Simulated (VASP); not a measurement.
# Timings for AcBr3: PBE, HSE06 and more

The system is a crystal of composition AcBr3. A run at the HSE06 level (4 atoms, 4×4×4 k mesh) finished in 32 min in VASP, with 1 MPI rank on an Intel Xeon.

Cell: 4 atoms, space group Fm-3m, edges of 5.462 Å, angles of 60°, 28.80 Å³ per atom. Single points, computed with VASP 6.6.1. Settings: no spin polarisation.

| Method | Basis | k mesh | Gap (eV) | Pressure (GPa) | Wall time | Hardware |
| --- | --- | --- | --- | --- | --- | --- |
| PBE | PAW (Ac, Br), 500 eV | 4×4×4 | 2.57 | 0.0 | 22 s | 1 MPI rank, AMD EPYC (Zen 5) |
| r²SCAN | PAW (Ac, Br), 800 eV | 6×6×6 | 3.03 | −0.3 | 7.0 min | 1 MPI rank, Intel Xeon Platinum 8481C (Sapphire Rapids) |
| HSE06 | PAW (Ac, Br), 400 eV | 4×4×4 | 3.53 | −0.9 | 32 min | 1 MPI rank, Intel Xeon |

No ratio to PBE is drawn for r²SCAN or HSE06, since the runs differ in hardware and settings. The times of r²SCAN and HSE06 include a first step with PBE, which took 94 s and 11 s.

Each step of the HSE06 run was launched with `mpirun -np 1 vasp_std > vasp.out`.

Each time is the wall time of a single run on a shared host, where other jobs can slow it. Gaps are read on the k mesh, which can miss the band edges. Results belong to these settings; their convergence is not shown here.
